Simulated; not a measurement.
# How long does r²SCAN take for C2H7LiO2Si?

C2H7LiO2Si has 13 atoms, and is taken here as neutral and with spin multiplicity 1. A run at the r²SCAN-D4/def2-SVP level (118 basis functions) finished in 11 s, on 2 threads of an AMD EPYC (Zen 3). Every run below took under a minute.

Neighbour distances include: Si–O 1.56 to 1.71 Å, Li–Si 2.50 Å, C–O 1.39 Å, C–C 1.52 Å. Single points, computed with an electronic-structure code. Hardware for each run: 2 threads of an AMD EPYC (Zen 3).

| Method | Basis | Energy (hartree) | Wall time | Notes |
| --- | --- | --- | --- | --- |
| r²SCAN-D4 | def2-SVP (118 functions) | −527.58582 | 11 s | no search from other starts |
| HF | STO-3G (41 functions) | −519.62357 | 1.6 s |  |

No ratio is drawn from the two times, since the runs differ in settings.

The r²SCAN-D4/def2-SVP run was launched with `dft run input.yaml --threads 2 --pin off --max-ram 4350MiB --events-out events.jsonl --progress --plain --runs-dir runs`.

Each time is the wall time of a single run on a host shared with other jobs, which makes it rough. The program was a development build of December 2026, and later builds may differ in speed. Unless noted, its times include a search for a lower state from other starts. The results hold for the settings shown, and need not be converged.
